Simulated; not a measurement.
CH3FGaO: results and run times by method

CH3FGaO (SMILES [CH2+][O][GaH][F]) has 7 atoms, and is taken here with a charge of +1 and with spin multiplicity 3, which need not be its ground state. A run at the PBE0/def2-TZVPD level (198 basis functions) finished in 7.5 s, on 2 threads of an Intel Xeon Platinum 8259CL (Cascade Lake). Every run below took under ten seconds.

Neighbour distances include: Ga–F 1.72 Å, Ga–O 1.98 Å, C–O 1.23 Å, Ga–H 1.52 Å. Single point, computed with an electronic-structure code. Settings: def2-TZVPD (198 functions); unrestricted. PBE0 took 7.5 s on 2 threads of an Intel Xeon Platinum 8259CL (Cascade Lake). Result: energy −2139.04710 hartree.

Another geometry was used too. Neighbour distances include: Ga–F 1.72 Å, Ga–O 2.01 Å, C–O 1.22 Å, Ga–H 1.50 Å. Single point, run with an electronic-structure code. Settings: def2-SVP (89 functions); unrestricted; no search from other starts. r²SCAN-D4 took 2.1 s on 2 threads of an Intel Xeon Platinum 8259CL (Cascade Lake). Result: energy −2138.91186 hartree.

The PBE0/def2-TZVPD run was launched with:
    dft run input.yaml --threads 2 --pin off --max-ram 4350MiB --events-out events.jsonl --progress --plain --runs-dir runs

Times are wall-clock times, each measured once on a shared host, where other jobs can slow it. The program was a development build of December 2026, and later builds may differ in speed. Unless noted, its times include a search for a lower state from other starts. The results hold for the settings shown, and need not be converged.
